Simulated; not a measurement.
CHBrI at 6 levels of theory: results, times and hardware

CHBrI has 4 atoms, and is taken here with a charge of −1 and with spin multiplicity 1. A run at the CCSD(T)/def2-TZVPPD level (170 basis functions) needed 2.8 min, on 2 threads of an Arm Neoverse V1.

Neighbour distances: C–Br 1.86 Å, I–H 1.91 Å, Br–H 1.81 Å. Single points, run with an electronic-structure code. Settings: def2-TZVPPD (170 functions); core potential. Each one ran with 2 threads of an Arm Neoverse V1.

Method     Energy (hartree)  Correlation energy (hartree)  HOMO–LUMO gap (eV)  Wall time  Notes
PBE-D4     −2910.00633       –                             –                   4.5 s
r²SCAN-D4  −2910.52189       –                             –                   9.5 s
B3LYP-D4   −2910.57953       –                             –                   6.0 s
PBE0-D4    −2910.11022       –                             2.04                6.0 s
ωB97M-V    −2910.25787       –                             –                   41 s
CCSD(T)    −2908.33671       −0.96895                      –                   2.8 min    14 frozen orbitals

With matching settings and hardware, r²SCAN-D4 took about 2.1 times as long as PBE-D4, ωB97M-V about 9.0 times and CCSD(T) about 37 times.

The CCSD(T) run was launched with:
    dft run in.yaml --threads 2 --pin off --events-out ev --progress --plain --max-ram 4352MiB

Times are wall-clock times, each measured once on a shared host, where other jobs can slow it. The times of the program are those of a development build of December 2026. Unless noted, its times include a search for a lower state from other starts. Results belong to these settings; their convergence is not shown here.
